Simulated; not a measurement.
# CH2AlCl2F: results and run times by method

CH2AlCl2F has 7 atoms, and is taken here as neutral and with spin multiplicity 1. A run at the CCSD(T)/def2-TZVPP level (216 basis functions) needed 2.3 min, on 2 threads of an Arm Neoverse V1. Every run below took under five minutes.

Neighbour distances include: Al–Cl 2.20 Å, C–Cl 1.69 Å, Al–C 2.07 Å, C–F 1.29 Å. Single points, run with an electronic-structure code. Hardware for each run: 2 threads of an Arm Neoverse V1.

| Method | Basis | Energy (hartree) | Correlation energy (hartree) | HOMO–LUMO gap (eV) | Dipole (D) | Wall time | Notes |
| --- | --- | --- | --- | --- | --- | --- | --- |
| LDA | def2-TZVPP (216 functions) | −1297.04100 | – | 2.02 | – | 1.9 s |  |
| BLYP-D4 | def2-TZVPP (216 functions) | −1302.05345 | – | 2.26 | – | 3.0 s |  |
| B97M-V | def2-TZVPP (216 functions) | −1301.73594 | – | 2.75 | – | 14 s |  |
| r²SCAN-D4 | def2-TZVPP (216 functions) | −1301.91315 | – | 2.64 | 2.93 | 8.5 s | also forces |
| HSE06-D4 | def2-TZVPP (216 functions) | −1301.47500 | – | 3.58 | – | 5.5 s |  |
| LC-ωPBE | def2-TZVPP (216 functions) | −1301.63385 | – | 9.35 | – | 4.0 s |  |
| PBE0-D4 | def2-TZVPP (216 functions) | −1301.50258 | – | 4.37 | – | 5.5 s |  |
| PBE-QIDH | def2-TZVPP (216 functions) | −1301.21893 | – | – | – | 9.0 s | 17 frozen orbitals |
| MP2 | def2-QZVPP (384 functions) | −1300.43788 | −0.93967 | – | – | 24 s | 17 frozen orbitals |
| RPA@PBE | def2-TZVPP (216 functions) | −1300.80223 | −1.42214 | – | – | 7.5 s | 17 frozen orbitals |
| CCSD(T) | def2-TZVPP (216 functions) | −1300.40671 | −0.94745 | – | – | 2.3 min | 17 frozen orbitals |

At the same numerical settings on the same kind of machine, PBE-QIDH/def2-TZVPP took about 4.9 times as long as LDA/def2-TZVPP, RPA@PBE/def2-TZVPP about 4.1 times and CCSD(T)/def2-TZVPP about 73 times. No ratio to LDA/def2-TZVPP is drawn for r²SCAN-D4/def2-TZVPP or MP2/def2-QZVPP, since the runs differ in settings.

The CCSD(T)/def2-TZVPP run was launched with `dft run in.yaml --threads 2 --pin off --events-out ev --progress --plain --max-ram 4352MiB`.

Each time is the wall time of a single run on a host shared with other jobs, which makes it rough. The program was a development build of December 2026, and later builds may differ in speed. Unless noted, its times include a search for a lower state from other starts. Results belong to these settings; their convergence is not shown here.
